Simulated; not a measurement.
KHO: results and run times by method

The system is a crystal of composition KHO. A run at the HSE06 level (6 atoms, 4×4×4 k mesh) took 40 s, on 4 threads of an Arm Neoverse V1. Every run below took under a minute.

Cell: 6 atoms, space group Cmc2_1, edges of 5.594, 5.594 and 3.966 Å, angles of 90°, 90° and 139°, 13.58 Å³ per atom. Single points with forces, stress and bands on a path, run with an electronic-structure code. Settings: no spin polarisation. Each run used 4 threads of an Arm Neoverse V1.

Method  Basis        k mesh  Gap (eV)  Pressure (GPa)  Largest force (eV/Å)  Wall time  Notes
PBE     PAW, 420 eV  8×8×6   3.96      2.2             0.452                 6.6 s
r²SCAN  PAW, 500 eV  8×8×6   4.56      0.0             0.004                 12 s       also fields on a grid
HSE06   PAW, 420 eV  4×4×4   5.60      0.6             0.177                 40 s       also fields on a grid
PBE0    PAW, 420 eV  4×4×4   6.35      0.5             0.176                 40 s       also fields on a grid

No ratio to PBE is drawn for r²SCAN, HSE06 or PBE0, since the runs differ in settings.

Starting cell: 6 atoms, space group Cmc2_1, edges of 5.741, 5.741 and 4.005 Å, angles of 90°, 90° and 139.1°, 14.40 Å³ per atom. Relaxations of cell and atoms, computed with an electronic-structure code. Settings: a 6×6×6 k mesh; no spin polarisation. Each run used 4 threads of an Arm Neoverse V1.

Method  Basis        Relaxed volume (Å³/atom)  Gap (eV)  Wall time  Notes
PBEsol  PAW, 420 eV  13.19                     3.89      22 s
r²SCAN  PAW, 500 eV  13.58                     4.56      46 s       also fields on a grid

No cost ratio is given, since the runs differ in settings.

The HSE06 run was launched with:
    dft run input.yaml --threads 4 --pin off --max-ram 5529MiB --backend cpu --events-out ev --progress --plain --runs-dir out

Times are wall-clock times, each measured once on a shared host, where other jobs can slow it. The times of the program are those of a development build of December 2026. Gaps are read on the k mesh, which can miss the band edges. Results belong to these settings; their convergence is not shown here.
